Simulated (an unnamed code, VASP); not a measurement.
# Timings for CsCl: PBE, G₀W₀@PBE and more

The system is a crystal of composition CsCl. A run at the G₀W₀@PBE level (2 atoms, 4×4×4 k mesh) took 77 s in the unnamed code, on 4 threads of an Arm Neoverse V2.

Cell: 2 atoms, space group Pm-3m, edges of 4.137 Å, angles of 90°, 35.40 Å³ per atom. Single points, run with the unnamed code. Settings: no spin polarisation.

| Method | Basis | k mesh | Gap (eV) | Pressure (GPa) | Wall time | Hardware | Notes |
| --- | --- | --- | --- | --- | --- | --- | --- |
| PBE | PAW, 420 eV | 6×6×6 | 5.23 | 0.8 | 0.54 s | 4 threads, Arm Neoverse V2 | also forces, stress and bands on a path |
| r²SCAN | PAW, 500 eV | 4×4×4 | 5.91 | 0.1 | 0.81 s | 4 threads, Arm Neoverse V2 | also forces and stress |
| HSE06 | PAW, 420 eV | 4×4×4 | 6.54 | 0.5 | 12 s | 4 threads, Arm Neoverse V2 | also forces, stress, bands on a path and fields on a grid |
| PBE0 | PAW, 420 eV | 4×4×4 | 7.26 | 0.4 | 21 s | 2 threads, Arm Neoverse V2 | also forces, stress and bands on a path |
| PBE0 | PAW, 420 eV | 4×4×4 | 7.26 | 0.4 | 1.7 min | 1 × NVIDIA H100 + 2 threads, AMD EPYC 7R13 (Zen 3) | also forces, stress and bands on a path |
| G₀W₀@HSE06 | PAW, 420 eV | 4×4×4 | 8.19 | – | 63 s | 4 threads, Arm Neoverse V2 | 266 empty bands; screening to 140 eV; contour deformation |
| G₀W₀@LDA | PAW, 420 eV | 4×4×4 | 7.47 | – | 21 s | 4 threads, Arm Neoverse V2 | 266 empty bands; screening to 140 eV; contour deformation |
| G₀W₀@PBE | PAW, 420 eV | 4×4×4 | 7.68 | – | 77 s | 4 threads, Arm Neoverse V2 | 489 empty bands; screening to 210 eV; contour deformation |

No ratio to PBE is drawn for the higher levels, since the runs differ in hardware or settings. The 8.19 eV of G₀W₀@HSE06 is a quasiparticle gap; its starting point has 6.54 eV.

Starting cell: 2 atoms, space group Pm-3m, edges of 4.123 Å, angles of 90°, 35.04 Å³ per atom. Relaxations of cell and atoms, run with VASP 6.6.1. Settings: no spin polarisation.

| Method | Basis | k mesh | Relaxed volume (Å³/atom) | Gap (eV) | Hardware |
| --- | --- | --- | --- | --- | --- |
| PBE-D3(BJ) | PAW (Cl, Cs_sv), 600 eV | 6×6×6 | 35.37 | 5.22 | 1 MPI rank, Intel Xeon Platinum 8259CL (Cascade Lake) |
| r²SCAN | PAW (Cl, Cs_sv), 550 eV | 6×6×6 | 35.56 | 5.91 | 1 MPI rank, Intel Xeon Platinum 8259CL (Cascade Lake) |
| HSE06 | PAW (Cl, Cs_sv), 500 eV | 4×4×4 | 36.42 | 6.39 | 1 × NVIDIA H100 + 1 MPI rank, AMD EPYC 7R13 (Zen 3) |

The G₀W₀@PBE run was launched with `dft run input.yaml --threads 4 --pin off --max-ram 5529MiB --backend cpu --events-out ev --progress --plain --runs-dir out`.

Times are wall-clock times, each measured once on a host shared with other jobs, which makes it rough. Other jobs may have used the GPU too. The times of the unnamed code are those of a development build of December 2026. Gaps are read on the k mesh, which can miss the band edges. The results hold for the settings shown, and need not be converged.
